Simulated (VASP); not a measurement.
# How long does r²SCAN take for RbPdO3?

The system is a crystal of composition RbPdO3. A run at the r²SCAN level (5 atoms, 5×5×5 k mesh) took 54 s in VASP, with 1 MPI rank on an Intel Xeon. Every run below took under a minute.

Cell: 5 atoms, space group Pm-3m, edges of 4.128 Å, angles of 90°, 14.07 Å³ per atom. Single points, run with VASP 6.6.1. Settings: no spin polarisation.

| Method | Basis | k mesh | Gap (eV) | Pressure (GPa) | Wall time | Hardware | Notes |
| --- | --- | --- | --- | --- | --- | --- | --- |
| PBE | PAW (O, Pd, Rb_sv), 520 eV | 7×7×7 | none | −3.3 | 22 s | 1 MPI rank, Intel Xeon Platinum 8559C (Emerald Rapids) |  |
| r²SCAN | PAW (O, Pd, Rb_sv), 660 eV | 5×5×5 | none | −7.4 | 54 s | 1 MPI rank, Intel Xeon | also fields on a grid |

No ratio is drawn from the two times, since the runs differ in hardware and settings. The time of r²SCAN includes a first step with PBE, which took 15 s.

Each step of the r²SCAN run was launched with `mpirun -np 1 vasp_std > vasp.out`.

Times are wall-clock times, each measured once on a host shared with other jobs, which makes it rough. Results belong to these settings; their convergence is not shown here.
